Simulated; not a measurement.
# The cost of calculations on CH6GaNSn

CH6GaNSn has 10 atoms, and is taken here as neutral and with spin multiplicity 1. A run at the CCSD(T)/def2-SVP level (116 basis functions) took 10 s, on 2 threads of an Intel Xeon 6975P-C (Granite Rapids). Every run below took under a minute.

Neighbour distances include: Ga–Sn 2.57 Å, Sn–N 2.34 Å, Ga–N 2.08 Å, Ga–C 1.99 Å. Single points, computed with an electronic-structure code. Settings: core potential. Each run used 2 threads of an Intel Xeon 6975P-C (Granite Rapids).

| Method | Basis | Energy (hartree) | Correlation energy (hartree) | HOMO–LUMO gap (eV) | Dipole (D) | Wall time | Notes |
| --- | --- | --- | --- | --- | --- | --- | --- |
| PBE0 | def2-TZVPD (238 functions) | −2235.31954 | – | 3.98 | 1.59 | 6.0 s | also forces |
| MP2 | def2-TZVPP (244 functions) | −2233.40486 | −0.95600 | – | – | 6.3 s | 15 frozen orbitals |
| CCSD(T) | def2-SVP (116 functions) | −2232.78407 | −0.70186 | – | – | 10 s | 15 frozen orbitals |

No ratio to PBE0/def2-TZVPD is drawn for MP2/def2-TZVPP or CCSD(T)/def2-SVP, since the runs differ in settings.

Another geometry was used too. Neighbour distances include: Ga–Sn 2.62 Å, Sn–N 2.27 Å, Ga–N 2.24 Å, Ga–C 2.09 Å. Single point, computed with an electronic-structure code. Settings: def2-SVP (116 functions); no search from other starts; core potential. r²SCAN-D4 took 1.2 s on 2 threads of an Intel Xeon 6975P-C (Granite Rapids). Result: energy −2235.32696 hartree, HOMO–LUMO gap 3.30 eV.

The CCSD(T)/def2-SVP run was launched with `dft run input.yaml --threads 2 --pin off --max-ram 4350MiB --events-out events.jsonl --progress --plain --runs-dir runs`.

Each time is the wall time of a single run on a shared host, where other jobs can slow it. The program was a development build of December 2026, and later builds may differ in speed. Unless noted, its times include a search for a lower state from other starts. Results belong to these settings; their convergence is not shown here.
